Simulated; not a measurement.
# Timings for LiSi48C48: PBE, HSE06 and more

The system is a supercell of composition LiSi48C48. A run at the HSE06 level (97 atoms, 1×1×1 shifted k mesh) needed 5.5 min, on 8 threads of an Intel Xeon Platinum 8375C (Ice Lake), building on an earlier run. Every run below took under ten minutes.

Cell: 97 atoms, edges of 10.718, 10.718 and 10.129 Å, angles of 90°, 90° and 120°, 10.39 Å³ per atom. Single points with forces, computed with an electronic-structure code. Settings: spin-polarised; total moment held. Each run used 8 threads of an Intel Xeon Platinum 8375C (Ice Lake).
- PBE (plane waves to 420 eV with PAW (an earlier set); 2×2×2 shifted mesh; started from an earlier run; also populations, field gradients and analysis of states): 81 s; no gap, largest force 0.155 eV/Å, net moment 1.00 μB
- r²SCAN (plane waves to 500 eV with PAW (an earlier set); 1×1×1 shifted mesh): 38 s; gap 0.09 eV, largest force 0.057 eV/Å, net moment 1.00 μB
- HSE06 (plane waves to 420 eV with PAW (an earlier set); 1×1×1 shifted mesh; started from an earlier run; also populations, field gradients and analysis of states): 5.5 min; largest force 0.069 eV/Å

No ratio to PBE is drawn for r²SCAN or HSE06, since the runs differ in settings. At one k point in this cell, the results of HSE06 may be off.

The HSE06 run was launched with `dft run input.yaml --threads 8 --pin off --max-ram 19783MiB --backend cpu --events-out ev --progress --plain --runs-dir out`.

Each time is the wall time of a single run on a host shared with other jobs, which makes it rough. The times of the program are those of a development build of December 2026. With spin, its times can include a search for a lower state. Gaps lie between the cell's highest filled and lowest empty level on the k mesh. The results hold for the settings shown, and need not be converged.
